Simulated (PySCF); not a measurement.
# C3H6F2S2Si: results and run times by method

C3H6F2S2Si (SMILES FC(F)C1CS[SiH2]S1) has 14 atoms, and is taken here as neutral and with spin multiplicity 1. An NMR calculation at the PBE0/pcSseg-1 level (187 basis functions) took 75 s in PySCF, on 1 thread of an Intel Xeon at 2.5 GHz. Every run below took under five minutes.

Neighbour distances include: Si–S 2.15 to 2.16 Å, C–S 1.83 Å, C–F 1.34 to 1.36 Å, C–C 1.52 Å. NMR calculations, computed with PySCF 2.14.0 (with in-house routines). Settings: pcSseg-1 (187 functions); density fitting. Each run used 1 thread of an Intel Xeon at 2.5 GHz.
- PBE0 (continuum solvent, dimethylsulfoxide): 75 s; mean C shielding 112.9 ppm, mean H shielding 26.81 ppm, HOMO–LUMO gap 6.92 eV
- ωB97X-D: 1.9 min; mean C shielding 113.8 ppm, mean H shielding 27.22 ppm, HOMO–LUMO gap 10.47 eV

No ratio is drawn from the two times, since the runs differ in settings.

Each time is the wall time of a single run on a host shared with other jobs, which makes it rough. Results belong to these settings; their convergence is not shown here.
